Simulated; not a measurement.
# Si3N2H10: results and run times by method

Si3N2H10 has 15 atoms, and is taken here as neutral and with spin multiplicity 1. A run at the CCSD(T)/def2-TZVPP level (328 basis functions) needed 9.0 s, on one NVIDIA H100 GPU and 4 threads of an AMD EPYC 7R13 (Zen 3).

Neighbour distances: Si–N 1.71 to 1.74 Å, Si–H 1.49 Å, N–H 1.01 Å. The geometry need not be a minimum. Single points, computed with an electronic-structure code. Each run used one NVIDIA H100 GPU and 4 threads of an AMD EPYC 7R13 (Zen 3).

| Method | Basis | Energy (hartree) | Correlation energy (hartree) | HOMO–LUMO gap (eV) | Wall time | Notes |
| --- | --- | --- | --- | --- | --- | --- |
| BLYP-D4 | def2-TZVPP (328 functions) | −984.13265 | – | – | 6.0 s |  |
| PBE-D4 | def2-TZVPP (328 functions) | −983.57254 | – | – | 6.5 s |  |
| B97M-V | def2-TZVPP (328 functions) | −983.93069 | – | – | 8.0 s |  |
| r²SCAN-D4 | def2-TZVPP (328 functions) | −984.02883 | – | – | 7.5 s |  |
| B3LYP-D4 | def2-TZVPP (328 functions) | −984.26695 | – | – | 4.8 s |  |
| PBE0-D4 | def2-TZVPP (328 functions) | −983.67683 | – | 7.53 | 7.5 s |  |
| ωB97M-V | def2-TZVPP (328 functions) | −984.04742 | – | – | 9.0 s |  |
| PBE-QIDH | def2-TZVPP (328 functions) | −983.40443 | – | – | 6.0 s | 17 frozen orbitals |
| MP2 | def2-QZVPP (624 functions) | −982.61098 | −0.86425 | – | 8.0 s | 17 frozen orbitals |
| RPA@PBE | def2-TZVPP (328 functions) | −983.07077 | −1.43253 | – | 6.0 s | 17 frozen orbitals |
| CCSD(T) | def2-TZVPP (328 functions) | −982.61730 | −0.90462 | – | 9.0 s | 17 frozen orbitals |

No ratio to PBE-D4/def2-TZVPP is drawn for the higher levels, because of different settings or a GPU on a shared host.

The CCSD(T)/def2-TZVPP run was launched with `dft run in.yaml --threads 4 --pin off --events-out ev --progress --plain --max-ram 66560MiB --backend cuda --devices 0, --max-vram 37GiB`.

Times are wall-clock times, each measured once on a host shared with other jobs, which makes it rough. Other jobs may have used the GPU too. The program was a development build of December 2026, and later builds may differ in speed. Unless noted, its times include a search for a lower state from other starts. Results belong to these settings; their convergence is not shown here.
